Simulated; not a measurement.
What r²SCAN and CCSD(T) cost for C6H7NSi

C6H7NSi (SMILES C=C(C#N)CC#C[SiH3]) has 15 atoms, and is taken here as neutral and with spin multiplicity 1. A run at the CCSD(T)/def2-SVP level (151 basis functions) finished in 9.6 s, on 4 threads of an AMD EPYC 9R45 (Zen 5).

Neighbour distances include: Si–C 1.83 Å, C–N 1.16 Å, C–C 1.22 to 1.52 Å, Si–H 1.49 Å. Single points, run with an electronic-structure code. Each one ran with 4 threads of an AMD EPYC 9R45 (Zen 5).

Method   Basis                       Energy (hartree)  Correlation energy (hartree)  Wall time  Notes
MP2      def2-TZVPP (357 functions)  −575.94282        −1.24059                      3.9 s      12 frozen orbitals
CCSD(T)  def2-SVP (151 functions)    −575.40595        −1.12759                      9.6 s      12 frozen orbitals

No cost ratio is given, since the runs differ in settings.

Another geometry was used too. Neighbour distances include: Si–C 1.85 Å, C–N 1.15 Å, C–C 1.20 to 1.51 Å, Si–H 1.46 to 1.47 Å. Single point, run with an electronic-structure code. Settings: def2-SVP (151 functions); no search from other starts. r²SCAN-D4 took 0.70 s on 4 threads of an AMD EPYC 9R45 (Zen 5). Result: energy −576.48513 hartree.

The CCSD(T)/def2-SVP run was launched with:
    dft run input.yaml --threads 4 --pin off --max-ram 7830MiB --events-out events.jsonl --progress --plain --runs-dir runs

Each time is the wall time of a single run on a shared host, where other jobs can slow it. The times of the program are those of a development build of December 2026. Unless noted, its times include a search for a lower state from other starts. Results belong to these settings; their convergence is not shown here.
